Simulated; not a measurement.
# C2H6ClMoNO: results and run times by method

C2H6ClMoNO has 12 atoms, and is taken here as neutral and with spin multiplicity 1. A run at the r²SCAN-D4/def2-SVP level (135 basis functions) finished in 5.4 s, on 2 threads of an Arm Neoverse V2. Every run below took under ten seconds.

Neighbour distances include: Mo–Cl 2.69 Å, Mo–N 1.94 Å, Mo–C 2.17 to 2.38 Å, C–Cl 1.81 Å. Single points, computed with an electronic-structure code. Each one ran with 2 threads of an Arm Neoverse V2.

| Method | Basis | Energy (hartree) | HOMO–LUMO gap (eV) | Wall time | Notes |
| --- | --- | --- | --- | --- | --- |
| r²SCAN-D4 | def2-SVP (135 functions) | −737.66498 | 0.91 | 5.4 s | no search from other starts; core potential |
| HF | STO-3G (62 functions) | −4596.23400 | – | 1.3 s |  |

No ratio is drawn from the two times, since the runs differ in settings.

The r²SCAN-D4/def2-SVP run was launched with `dft run input.yaml --threads 2 --pin off --max-ram 6090MiB --events-out events.jsonl --progress --plain --runs-dir runs`.

Each time is the wall time of a single run on a host shared with other jobs, which makes it rough. The times of the program are those of a development build of December 2026. Unless noted, its times include a search for a lower state from other starts. Results belong to these settings; their convergence is not shown here.
